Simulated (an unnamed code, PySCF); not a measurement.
# Timings for C5H10O3: CCSD(T) and more

C5H10O3 (SMILES CCOCOC(C)=O) has 18 atoms, and is taken here as neutral and with spin multiplicity 1. A run at the CCSD(T)/def2-SVP level (162 basis functions) finished in 86 s in the unnamed code, on 4 threads of an Arm Neoverse V1.

Neighbour distances: C–O 1.20 to 1.43 Å, C–C 1.50 to 1.52 Å, C–H 1.09 to 1.10 Å. NMR calculations, computed with PySCF 2.14.0 (with in-house routines). Settings: density fitting. Hardware for each run: 1 thread of an Arm Neoverse V1.

| Method | Basis | Mean C shielding (ppm) | Mean H shielding (ppm) | HOMO–LUMO gap (eV) | Notes |
| --- | --- | --- | --- | --- | --- |
| B97-D | 3-21G (92 functions) | 142.1 | 30.13 | 5.34 | continuum solvent, dimethylsulfoxide |
| PBE0 | pcSseg-1 (186 functions) | 114.2 | 28.76 | 7.98 | also field gradients |

Another geometry was used too. Neighbour distances: C–O 1.21 to 1.44 Å, C–C 1.51 to 1.52 Å, C–H 1.10 to 1.11 Å. Single points, computed with the unnamed code. Each one ran with 4 threads of an Arm Neoverse V1.

| Method | Basis | Energy (hartree) | Correlation energy (hartree) | Wall time | Notes |
| --- | --- | --- | --- | --- | --- |
| MP2 | def2-TZVPP (388 functions) | −421.47416 | −1.54267 | 14 s | 8 frozen orbitals |
| CCSD(T) | def2-SVP (162 functions) | −420.78602 | −1.34315 | 86 s | 8 frozen orbitals |

No cost ratio is given, since the runs differ in settings.

Another geometry was used too. Neighbour distances: C–O 1.20 to 1.43 Å, C–C 1.50 to 1.52 Å, C–H 1.09 to 1.11 Å. Single point, computed with the unnamed code. Settings: def2-SVP (162 functions); no search from other starts. r²SCAN-D4 took 2.4 s on 4 threads of an Arm Neoverse V1. Result: energy −421.68297 hartree.

The CCSD(T)/def2-SVP run was launched with `dft run input.yaml --threads 4 --pin off --max-ram 7830MiB --events-out events.jsonl --progress --plain --runs-dir runs`.

Each time is the wall time of a single run on a shared host, where other jobs can slow it. The times of the unnamed code are those of a development build of December 2026. Unless noted, its times include a search for a lower state from other starts. The results hold for the settings shown, and need not be converged.
